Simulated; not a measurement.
# Timings for C2H3BCl2O: PBE and B3LYP

C2H3BCl2O (SMILES ClC1(Cl)BCO1) has 9 atoms, and is taken here as neutral and with spin multiplicity 1. A geometry optimisation at the B3LYP/def2-SVP level (107 basis functions) needed 25 s, on 2 threads of an AMD EPYC 7R13 (Zen 3). Every run below took under a minute.

Neighbour distances at the start include: C–Cl 1.81 Å, C–O 1.39 Å, B–C 1.61 to 1.67 Å, C–H 1.09 to 1.12 Å. Geometry optimisations, computed with an electronic-structure code. Settings: def2-SVP (107 functions).

| Method | Energy (hartree) | Dipole (D) | Wall time | Hardware |
| --- | --- | --- | --- | --- |
| PBE-D4 | −1097.41987 | 2.62 | 10 s | 4 threads, Arm Neoverse V1 |
| B3LYP | −1098.02969 | 2.85 | 25 s | 2 threads, AMD EPYC 7R13 (Zen 3) |

No cost ratio is given, since the runs differ in hardware and settings.

The B3LYP run was launched with `dft run input.yaml --threads 2 --pin off --max-ram 3072MiB --backend cpu --events-out ev --progress --plain --runs-dir out`.

Each time is the wall time of a single run on a shared host, where other jobs can slow it. The times of the program are those of a development build of December 2026. Unless noted, its times include a search for a lower state from other starts. The results hold for the settings shown, and need not be converged.
